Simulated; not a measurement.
# The cost of calculations on C2H6AlInO

C2H6AlInO has 11 atoms, and is taken here as neutral and with spin multiplicity 1. A run at the r²SCAN-D4/def2-SVP level (116 basis functions) took 1.2 s, on 2 threads of an Intel Xeon 6975P-C (Granite Rapids). Every run below took under ten seconds.

Neighbour distances include: In–C 2.34 Å, Al–O 1.65 Å, Al–C 1.98 Å, C–C 1.35 Å. No bond of normal length joins C2H4AlInO, H and H, which come within 0.82 Å. Single points, computed with an electronic-structure code. Each run used 2 threads of an Intel Xeon 6975P-C (Granite Rapids).
- r²SCAN-D4 (def2-SVP, 116 functions; no search from other starts; core potential): 1.2 s; energy −587.34115 hartree
- HF (STO-3G, 57 functions): 0.36 s; energy −6073.87174 hartree

No ratio is drawn from the two times, since the runs differ in settings.

The r²SCAN-D4/def2-SVP run was launched with `dft run input.yaml --threads 2 --pin off --max-ram 4350MiB --events-out events.jsonl --progress --plain --runs-dir runs`.

Times are wall-clock times, each measured once on a shared host, where other jobs can slow it. The times of the program are those of a development build of December 2026. Unless noted, its times include a search for a lower state from other starts. Results belong to these settings; their convergence is not shown here.
